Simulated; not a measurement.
# CH3BeF: results and run times by method

CH3BeF has 6 atoms, and is taken here as neutral and with spin multiplicity 3, which need not be its ground state. A run at the PBE0-D4/def2-TZVP level (99 basis functions) finished in 1.2 s, on 4 threads of an Arm Neoverse V1.

Neighbour distances: Be–F 1.38 Å, Be–C 1.68 Å, C–H 1.09 Å. Single points, run with an electronic-structure code. Settings: def2-TZVP (99 functions); unrestricted; no search from other starts. Hardware for each run: 4 threads of an Arm Neoverse V1.

| Method | Energy (hartree) | Wall time | Notes |
| --- | --- | --- | --- |
| PBE-D4 | −154.19990 | 0.95 s | started from an earlier run |
| r²SCAN-D4 | −154.30731 | 3.7 s | started from an earlier run |
| PBE0-D4 | −154.20861 | 1.2 s |  |

No ratio to PBE-D4 is drawn for r²SCAN-D4 or PBE0-D4, because of different settings or a start from an earlier run.

The PBE0-D4 run was launched with `dft run in.yaml --threads 4 --pin off --events-out ev --progress --plain --max-ram 3916MiB`.

Each time is the wall time of a single run on a host shared with other jobs, which makes it rough. The program was a development build of December 2026, and later builds may differ in speed. The results hold for the settings shown, and need not be converged.
